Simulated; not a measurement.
# SnGeH6O2: results and run times by method

SnGeH6O2 has 10 atoms, and is taken here as neutral and with spin multiplicity 1. A run at the r²SCAN-D4/def2-SVP level (116 basis functions) took 2.5 s, on 2 threads of an Arm Neoverse V1.

Neighbour distances include: Sn–O 2.55 Å, Ge–O 1.70 to 1.78 Å, Sn–H 1.81 to 1.83 Å, Ge–H 1.49 to 1.50 Å. Single points, run with an electronic-structure code. Each run used 2 threads of an Arm Neoverse V1.
- r²SCAN-D4 (def2-SVP, 116 functions; no search from other starts; core potential): 2.5 s; energy −2444.98068 hartree
- HF (STO-3G, 61 functions): 0.73 s; energy −8166.18496 hartree

No ratio is drawn from the two times, since the runs differ in settings.

The r²SCAN-D4/def2-SVP run was launched with `dft run input.yaml --threads 2 --pin off --max-ram 4350MiB --events-out events.jsonl --progress --plain --runs-dir runs`.

Times are wall-clock times, each measured once on a shared host, where other jobs can slow it. The program was a development build of December 2026, and later builds may differ in speed. Unless noted, its times include a search for a lower state from other starts. The results hold for the settings shown, and need not be converged.
